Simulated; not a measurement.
# What PBE and HSE06 cost for LiMgVO4

The system is a crystal of composition LiMgVO4. A run at the HSE06 level (14 atoms, 4×4×2 k mesh) took 2.2 min, on one NVIDIA H100 GPU and 2 threads of an AMD EPYC 7R13 (Zen 3). Every run below took under five minutes.

Cell: 14 atoms, space group Cmcm, edges of 5.125, 5.125 and 6.214 Å, angles of 90°, 90° and 113.4°, 10.70 Å³ per atom. Single points with forces, stress and bands on a path, run with an electronic-structure code. Settings: no spin polarisation. Hardware for each run: one NVIDIA H100 GPU and 2 threads of an AMD EPYC 7R13 (Zen 3).

| Method | Basis | k mesh | Gap (eV) | Pressure (GPa) | Largest force (eV/Å) | Wall time | Notes |
| --- | --- | --- | --- | --- | --- | --- | --- |
| PBE | PAW, 420 eV | 6×6×4 | 3.45 | 4.6 | 0.338 | 46 s |  |
| r²SCAN | PAW, 500 eV | 6×6×4 | 3.80 | 0.0 | 0.004 | 25 s |  |
| HSE06 | PAW, 420 eV | 4×4×2 | 5.06 | −1.8 | 0.631 | 2.2 min | also fields on a grid |
| PBE0 | PAW, 420 eV | 4×4×2 | 5.84 | −1.9 | 0.638 | 1.7 min |  |

No ratio to PBE is drawn for r²SCAN, HSE06 or PBE0, since the runs differ in settings.

Starting cell: 14 atoms, space group Cmcm, edges of 5.144, 5.144 and 6.238 Å, angles of 90°, 90° and 113.7°, 10.80 Å³ per atom. Relaxation of cell and atoms, computed with an electronic-structure code. Settings: plane waves to 500 eV with PAW; a 4×4×4 k mesh; no spin polarisation. r²SCAN took 57 s on 2 threads of an Arm Neoverse V2. Result: relaxed volume 10.70 Å³/atom, gap 3.79 eV.

The r²SCAN (relaxation) run was launched with `dft run input.yaml --threads 2 --pin off --max-ram 5120MiB --backend cpu --events-out ev --progress --plain --runs-dir out`.

Each time is the wall time of a single run on a host shared with other jobs, which makes it rough. Other jobs may have used the GPU too. The program was a development build of December 2026, and later builds may differ in speed. Gaps are read on the k mesh, which can miss the band edges. Results belong to these settings; their convergence is not shown here.
